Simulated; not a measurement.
# How long does CCSD(T) take for Cs3H3?

Cs3H3 has 6 atoms, and is taken here as neutral and with spin multiplicity 1. A run at the CCSD(T)/def2-TZVPD level (123 basis functions) needed 16 s, on 4 threads of an Intel Xeon at 2.5 GHz, building on an earlier run.

Neighbour distances: Cs–Cs 5.06 Å, Cs–H 2.72 Å. Single points, run with an electronic-structure code. Settings: core potential; started from an earlier run. Each run used 4 threads of an Intel Xeon at 2.5 GHz.

| Method | Basis | Energy (hartree) | Correlation energy (hartree) | HOMO–LUMO gap (eV) | Wall time | Notes |
| --- | --- | --- | --- | --- | --- | --- |
| BLYP-D4 | def2-TZVP (105 functions) | −62.11892 | – | 2.40 | 2.7 s | no search from other starts |
| PBE-D4 | def2-TZVP (105 functions) | −62.23084 | – | 2.52 | 2.2 s | no search from other starts |
| r²SCAN-D4 | def2-TZVP (105 functions) | −62.23970 | – | 3.09 | 3.6 s | no search from other starts |
| CAM-B3LYP-D4 | def2-TZVP (105 functions) | −62.13191 | – | 5.39 | 2.9 s | no search from other starts |
| PBE0-D4 | def2-TZVP (105 functions) | −62.21150 | – | 3.85 | 3.8 s | also forces |
| ωB97M-V | def2-TZVP (105 functions) | −61.99210 | – | 6.20 | 11 s | no search from other starts |
| B2PLYP | def2-TZVP (105 functions) | −61.94818 | – | – | 3.6 s | no frozen orbitals; no search from other starts |
| MP2 | def2-TZVP (105 functions) | −61.60894 | −0.36173 | – | 0.96 s | no frozen orbitals; no search from other starts |
| RPA@PBE | def2-TZVP (105 functions) | −61.83648 | −0.60963 | – | 4.0 s | no frozen orbitals; no search from other starts |
| CCSD(T) | def2-TZVPD (123 functions) | −61.67667 | −0.42815 | – | 16 s | no frozen orbitals; no search from other starts |

No ratio to PBE-D4/def2-TZVP is drawn for the higher levels, because of different settings or a start from an earlier run.

The CCSD(T)/def2-TZVPD run was launched with `dft run in.yaml --threads 4 --pin off --events-out ev --progress --plain --max-ram 3916MiB`.

Each time is the wall time of a single run on a host shared with other jobs, which makes it rough. The times of the program are those of a development build of December 2026. Unless noted, its times include a search for a lower state from other starts. The results hold for the settings shown, and need not be converged.
